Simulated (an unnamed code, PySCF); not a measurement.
# The cost of calculations on CH4BFS

CH4BFS (SMILES BSCF) has 8 atoms, and is taken here as neutral and with spin multiplicity 1. An NMR calculation at the PBE0/pcSseg-1 level (95 basis functions) finished in PySCF.

Neighbour distances include: C–S 1.84 Å, B–S 1.75 Å, C–F 1.36 Å, C–H 1.09 Å. Single points, computed with the unnamed code. Hardware for each run: 2 threads of an Arm Neoverse V1.

| Method | Basis | Energy (hartree) | Wall time | Notes |
| --- | --- | --- | --- | --- |
| r²SCAN-D4 | def2-SVP (80 functions) | −563.02511 | 1.3 s | no search from other starts |
| HF | STO-3G (28 functions) | −555.33200 | 0.12 s |  |

No ratio is drawn from the two times, since the runs differ in settings.

Neighbour distances include: C–S 1.84 Å, B–S 1.75 Å, C–F 1.36 Å, C–H 1.09 Å. NMR calculation with field gradients, run with PySCF 2.14.0 (with in-house routines). Settings: pcSseg-1 (95 functions); density fitting; PBE0. Result: mean C shielding 96.1 ppm, mean H shielding 25.10 ppm, HOMO–LUMO gap 7.01 eV.

The r²SCAN-D4/def2-SVP run was launched with `dft run input.yaml --threads 2 --pin off --max-ram 4350MiB --events-out events.jsonl --progress --plain --runs-dir runs`.

Each time is the wall time of a single run on a host shared with other jobs, which makes it rough. The unnamed code was a development build of December 2026, and later builds may differ in speed. Unless noted, its times include a search for a lower state from other starts. The results hold for the settings shown, and need not be converged.
